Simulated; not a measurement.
# How long does HSE06 take for In13Al3As3P13?

The system is an interface cell of composition In13Al3As3P13. A run at the HSE06 level (32 atoms, 4×4×1 k mesh) needed 56 s, on one NVIDIA GB300 GPU and 8 threads of an Arm Neoverse V2. Every run below took under a minute.

Cell: 32 atoms, edges of 4.156, 4.156 and 46.349 Å, angles of 90°. Single points with forces, populations and analysis of states, run with an electronic-structure code. Settings: a 4×4×1 k mesh; no spin polarisation. Hardware for each run: one NVIDIA GB300 GPU and 8 threads of an Arm Neoverse V2.

| Method | Basis | Gap (eV) | Largest force (eV/Å) | Wall time |
| --- | --- | --- | --- | --- |
| r²SCAN | PAW, 500 eV | 1.22 | 0.077 | 5.1 s |
| HSE06 | PAW, 420 eV | 1.55 | 0.032 | 56 s |

No cost ratio is given, since the runs differ in settings.

The HSE06 run was launched with `dft run in.yaml --threads 8 --pin off --max-ram 118750MiB --runs-dir r --events-out ev --progress --plain --backend cuda --devices 0,`.

Times are wall-clock times, each measured once on a shared host, where other jobs can slow it. Other jobs may have used the GPU too. The program was a development build of December 2026, and later builds may differ in speed. Gaps lie between the cell's highest filled and lowest empty level on the k mesh. The results hold for the settings shown, and need not be converged.
